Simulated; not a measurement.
# What PBE and CCSD(T) cost for Al6Ge

Al6Ge has 7 atoms, and is taken here as neutral and with spin multiplicity 1. A run at the CCSD(T)/def2-SVP level (140 basis functions) finished in 18 s, on 4 threads of an Arm Neoverse V2, building on an earlier run.

Neighbour distances: Al–Ge 2.61 Å, Al–Al 2.60 to 2.86 Å. Single points, computed with an electronic-structure code. Settings: no search from other starts. Each run used 4 threads of an Arm Neoverse V2.

| Method | Basis | Energy (hartree) | Correlation energy (hartree) | HOMO–LUMO gap (eV) | Dipole (D) | Wall time | Notes |
| --- | --- | --- | --- | --- | --- | --- | --- |
| BLYP-D4 | def2-TZVP (270 functions) | −3531.77053 | – | 0.95 | – | 6.0 s | started from an earlier run |
| PBE-D4 | def2-TZVP (270 functions) | −3530.60211 | – | 0.96 | – | 5.5 s | started from an earlier run |
| r²SCAN-D4 | def2-TZVP (270 functions) | −3531.51605 | – | 1.09 | – | 14 s | started from an earlier run |
| HF | def2-TZVP (270 functions) | −3526.83020 | – | 5.77 | – | 8.5 s | started from an earlier run |
| B3LYP-D4 | 6-31G (105 functions) | −3531.26502 | – | 1.79 | – | 2.4 s |  |
| PBE0-D4 | def2-TZVP (270 functions) | −3530.75562 | – | 2.15 | 1.59 | 17 s | started from an earlier run; also forces |
| ωB97X-V | def2-TZVP (270 functions) | −3531.16548 | – | 5.38 | – | 26 s | started from an earlier run |
| MP2 | def2-TZVP (270 functions) | −3527.60866 | −0.77843 | – | – | 12 s | 39 frozen orbitals; started from an earlier run |
| RPA@PBE | def2-TZVP (270 functions) | −3527.91570 | −1.16961 | – | – | 11 s | 39 frozen orbitals; started from an earlier run |
| CCSD(T) | def2-SVP (140 functions) | −3526.76870 | −0.71747 | – | – | 18 s | 39 frozen orbitals; started from an earlier run |

No ratio to PBE-D4/def2-TZVP is drawn for the higher levels, because of different settings or a start from an earlier run.

The CCSD(T)/def2-SVP run was launched with `dft run in.yaml --threads 4 --pin off --events-out ev --progress --plain --max-ram 4787MiB`.

Each time is the wall time of a single run on a shared host, where other jobs can slow it. The program was a development build of December 2026, and later builds may differ in speed. Results belong to these settings; their convergence is not shown here.
